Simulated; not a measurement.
# SbN at 7 levels of theory: results, times and hardware

SbN has 2 atoms, and is taken here with a charge of +1 and with spin multiplicity 2. A run at the CCSD(T)/def2-QZVPP level (139 basis functions) needed 14 s, on one NVIDIA H100 GPU and 2 threads of an AMD EPYC 7R13 (Zen 3). Every run below took under a minute.

Neighbour distances: Sb–N 1.80 Å. Single points, run with an electronic-structure code. Settings: unrestricted; core potential.

| Method | Basis | Energy (hartree) | Correlation energy (hartree) | Wall time | Hardware | Notes |
| --- | --- | --- | --- | --- | --- | --- |
| PBE-D4 | def2-TZVPP (81 functions) | −294.52553 | – | 2.4 s | 2 threads, AMD EPYC 7R13 (Zen 3) |  |
| r²SCAN-D4 | def2-TZVPP (81 functions) | −294.64513 | – | 5.5 s | 2 threads, AMD EPYC 7R13 (Zen 3) |  |
| B3LYP-D4 | def2-TZVPP (81 functions) | −294.66114 | – | 2.4 s | 2 threads, AMD EPYC 7R13 (Zen 3) |  |
| PBE0-D4 | def2-TZVPP (81 functions) | −294.51811 | – | 2.2 s | 2 threads, AMD EPYC 7R13 (Zen 3) |  |
| ωB97M-V | def2-TZVPP (81 functions) | −294.52271 | – | 16 s | 2 threads, AMD EPYC 7R13 (Zen 3) |  |
| B2PLYP | def2-TZVPP (81 functions) | −294.33110 | – | 13 s | 2 threads, AMD EPYC 7R13 (Zen 3) | 5 frozen orbitals |
| CCSD(T) | def2-TZVPP (81 functions) | −293.82472 | −0.47438 | 9.5 s | 2 threads, AMD EPYC 7R13 (Zen 3) | 5 frozen orbitals |
| CCSD(T) | def2-QZVPP (139 functions) | −294.04771 | −0.69322 | 14 s | 1 × NVIDIA H100 + 2 threads, AMD EPYC 7R13 (Zen 3) | 5 frozen orbitals |

No ratio to PBE-D4/def2-TZVPP is drawn for the higher levels, because of different hardware or settings or searches for a lower state. ⟨S²⟩ of the unrestricted determinant reaches 2.00, against 0.75 for a pure spin state. The T1 diagnostic reaches 0.077, so coupled cluster is less dependable here than usual.

The CCSD(T)/def2-QZVPP run was launched with `dft run in.yaml --threads 2 --pin off --events-out ev --progress --plain --max-ram 32768MiB --backend cuda --devices 0, --max-vram 18GiB`.

Times are wall-clock times, each measured once on a host shared with other jobs, which makes it rough. Other jobs may have used the GPU too. The program was a development build of December 2026, and later builds may differ in speed. Unless noted, its times include a search for a lower state from other starts. Results belong to these settings; their convergence is not shown here.
